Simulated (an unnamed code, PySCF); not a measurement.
How long does CCSD(T) take for CH10Si3?

CH10Si3 (SMILES [SiH3]C([SiH3])[SiH3]) has 14 atoms, and is taken here as neutral and with spin multiplicity 1. A run at the CCSD(T)/def2-TZVPP level (297 basis functions) finished in 3.3 min in the unnamed code, on 4 threads of an Arm Neoverse V1.

Neighbour distances: Si–C 1.87 Å, Si–H 1.49 Å, C–H 1.10 Å. Single points, run with the unnamed code. Each one ran with 4 threads of an Arm Neoverse V1.

Method        Basis                       Energy (hartree)  Correlation energy (hartree)  HOMO–LUMO gap (eV)  Dipole (D)  Wall time  Notes
LDA           def2-TZVPP (297 functions)  −908.69468        –                             6.47                –           1.7 s
BLYP-D4       def2-TZVPP (297 functions)  −912.60725        –                             6.70                –           2.9 s
B97M-V        def2-TZVPP (297 functions)  −912.41848        –                             7.20                –           12 s
r²SCAN-D4     def2-TZVPP (297 functions)  −912.53067        –                             7.34                0.77        7.0 s      also forces
CAM-B3LYP-D4  def2-TZVPP (297 functions)  −912.63823        –                             10.99               –           4.9 s
HSE06-D4      def2-TZVPP (297 functions)  −912.19820        –                             7.93                –           4.7 s
PBE0-D4       def2-TZVPP (297 functions)  −912.22251        –                             8.70                –           4.2 s
PBE-QIDH      def2-TZVPP (297 functions)  −911.95625        –                             –                   –           8.0 s      16 frozen orbitals
MP2           def2-QZVPP (567 functions)  −911.17537        −0.60705                      –                   –           34 s       16 frozen orbitals
RPA@PBE       def2-TZVPP (297 functions)  −911.57484        −1.09815                      –                   –           7.0 s      16 frozen orbitals
CCSD(T)       def2-TZVPP (297 functions)  −911.20428        −0.66527                      –                   –           3.3 min    16 frozen orbitals

With matching settings and hardware, PBE-QIDH/def2-TZVPP took about 4.7 times as long as LDA/def2-TZVPP, RPA@PBE/def2-TZVPP about 4.1 times and CCSD(T)/def2-TZVPP about 120 times. No ratio to LDA/def2-TZVPP is drawn for r²SCAN-D4/def2-TZVPP or MP2/def2-QZVPP, since the runs differ in settings.

Another geometry was used too. Neighbour distances: Si–C 1.89 Å, Si–H 1.49 to 1.50 Å, C–H 1.11 Å. NMR calculations, run with PySCF 2.14.0 (with in-house routines). Settings: pcSseg-1 (139 functions); density fitting. Each run used 1 thread of an Arm Neoverse V2.

Method  Mean C shielding (ppm)  Mean H shielding (ppm)  HOMO–LUMO gap (eV)
PBE     202.1                   27.55                   6.84
PBE0    208.4                   27.71                   8.89

Each time is the wall time of a single run on a host shared with other jobs, which makes it rough. The unnamed code was a development build of December 2026, and later builds may differ in speed. Unless noted, its times include a search for a lower state from other starts. Results belong to these settings; their convergence is not shown here.
